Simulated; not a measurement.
# The cost of calculations on C2H6BLi

C2H6BLi has 10 atoms, and is taken here as neutral and with spin multiplicity 1. A run at the CCSD(T)/def2-TZVPP level (196 basis functions) took 51 s, on 2 threads of an Arm Neoverse V2. Every run below took under a minute.

Neighbour distances: B–C 1.40 Å, Li–C 2.27 Å, Li–B 2.12 Å, C–H 1.09 Å. Single points, run with an electronic-structure code. Settings: def2-TZVPP (196 functions). Each run used 2 threads of an Arm Neoverse V2.

| Method | Energy (hartree) | Correlation energy (hartree) | HOMO–LUMO gap (eV) | Wall time | Notes |
| --- | --- | --- | --- | --- | --- |
| PBE-D4 | −111.96459 | – | – | 1.9 s |  |
| r²SCAN-D4 | −112.07040 | – | – | 3.7 s |  |
| B3LYP-D4 | −112.18081 | – | – | 2.0 s |  |
| PBE0-D4 | −111.98900 | – | 4.35 | 2.2 s |  |
| ωB97M-V | −112.07245 | – | – | 8.0 s |  |
| CCSD(T) | −111.88359 | −0.56141 | – | 51 s | 3 frozen orbitals |

With matching settings and hardware, r²SCAN-D4 took about 1.9 times as long as PBE-D4, ωB97M-V about 4.2 times and CCSD(T) about 26 times.

The CCSD(T) run was launched with `dft run in.yaml --threads 2 --pin off --events-out ev --progress --plain --max-ram 4352MiB`.

Times are wall-clock times, each measured once on a shared host, where other jobs can slow it. The program was a development build of December 2026, and later builds may differ in speed. Unless noted, its times include a search for a lower state from other starts. The results hold for the settings shown, and need not be converged.
